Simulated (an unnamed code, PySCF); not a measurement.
The cost of calculations on C2H9AlO

C2H9AlO (SMILES C[O+](C)[AlH3-]) has 13 atoms, and is taken here as neutral and with spin multiplicity 1. A run at the CCSD(T)/def2-TZVPP level (261 basis functions) needed 1.8 min in the unnamed code, on 4 threads of an Arm Neoverse V2.

Neighbour distances: Al–O 1.98 Å, C–O 1.43 Å, Al–H 1.60 to 1.61 Å, C–H 1.09 Å. Single points, computed with the unnamed code. Each one ran with 4 threads of an Arm Neoverse V2.

Method     Basis                       Energy (hartree)  Correlation energy (hartree)  HOMO–LUMO gap (eV)  Dipole (D)  Wall time  Notes
LDA        def2-TZVPP (261 functions)  −396.92595        –                             5.19                –           1.1 s
BLYP-D4    def2-TZVPP (261 functions)  −399.27417        –                             5.48                –           1.9 s
B97M-V     def2-TZVPP (261 functions)  −399.25522        –                             6.03                –           8.5 s
r²SCAN-D4  def2-TZVPP (261 functions)  −399.20670        –                             6.18                5.08        4.1 s      also forces
BHLYP-D4   def2-TZVPP (261 functions)  −399.24781        –                             9.56                –           2.6 s
HSE06-D4   def2-TZVPP (261 functions)  −399.01263        –                             6.79                –           2.7 s
PBE0-D4    def2-TZVPP (261 functions)  −399.02860        –                             7.56                –           2.3 s
PBE-QIDH   def2-TZVPP (261 functions)  −398.91700        –                             –                   –           4.5 s      8 frozen orbitals
MP2        def2-QZVPP (511 functions)  −398.56950        −0.74674                      –                   –           20 s       8 frozen orbitals
RPA@PBE    def2-TZVPP (261 functions)  −398.97196        −1.21407                      –                   –           4.7 s      8 frozen orbitals
CCSD(T)    def2-TZVPP (261 functions)  −398.58322        −0.77579                      –                   –           1.8 min    8 frozen orbitals

With matching settings and hardware, PBE-QIDH/def2-TZVPP took about 3.9 times as long as LDA/def2-TZVPP, RPA@PBE/def2-TZVPP about 4.1 times and CCSD(T)/def2-TZVPP about 94 times. No ratio to LDA/def2-TZVPP is drawn for r²SCAN-D4/def2-TZVPP or MP2/def2-QZVPP, since the runs differ in settings.

Neighbour distances: Al–O 1.98 Å, C–O 1.43 Å, Al–H 1.60 to 1.61 Å, C–H 1.09 Å. Single points, run with PySCF 2.14.0. Settings: density fitting. Hardware for each run: 2 threads of an Intel Xeon Platinum 8259CL (Cascade Lake).

Method     Basis                       Energy (hartree)  Correlation energy (hartree)  HOMO–LUMO gap (eV)  Dipole (D)  Notes
PBE-D4     def2-TZVPP (261 functions)  −398.98468        –                             5.44                4.95
r²SCAN-D4  def2-TZVPP (261 functions)  −399.20686        –                             6.18                5.08
PBE0-D4    def2-TZVPP (261 functions)  −399.02870        –                             7.56                5.06
PBE-QIDH   def2-TZVPP (261 functions)  −398.91696        –                             –                   –           8 frozen orbitals
MP2        def2-TZVPP (261 functions)  −398.50561        −0.69824                      –                   –           8 frozen orbitals
CCSD(T)    def2-TZVP (184 functions)   −398.55749        −0.75286                      –                   –           8 frozen orbitals

The CCSD(T)/def2-TZVPP run was launched with:
    dft run in.yaml --threads 4 --pin off --events-out ev --progress --plain --max-ram 10444MiB

Times are wall-clock times, each measured once on a shared host, where other jobs can slow it. The unnamed code was a development build of December 2026, and later builds may differ in speed. Unless noted, its times include a search for a lower state from other starts. Results belong to these settings; their convergence is not shown here.
